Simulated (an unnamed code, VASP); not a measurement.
# Timings for Pd6: r²SCAN

The system is a slab of composition Pd6. A relaxation of the atoms at the r²SCAN level (6 atoms, 15×15×1 k mesh) needed 2.2 min in the unnamed code, on 2 threads of an Arm Neoverse V1.

Starting cell: 6 atoms, edges of 2.763, 2.763 and 26.280 Å, angles of 90°, 90° and 120°. Relaxation of the atoms, run with the unnamed code. Settings: plane waves to 500 eV with PAW; a 15×15×1 k mesh; no spin polarisation. r²SCAN took 2.2 min on 2 threads of an Arm Neoverse V1. Result: no gap.

Another structure of this composition: 6 atoms, edges of 2.751, 2.751 and 24.724 Å, angles of 90°. Single point with forces and stress, computed with VASP 6.6.1. Settings: plane waves to 520 eV with PAW (Pd); a 10×10×1 k mesh; no spin polarisation; PBEsol. Result: no gap, largest force 0.261 eV/Å.

The r²SCAN run was launched with `dft run input.yaml --threads 2 --pin off --max-ram 5120MiB --backend cpu --events-out ev --progress --plain --runs-dir out`.

Each time is the wall time of a single run on a host shared with other jobs, which makes it rough. The times of the unnamed code are those of a development build of December 2026. The results hold for the settings shown, and need not be converged.
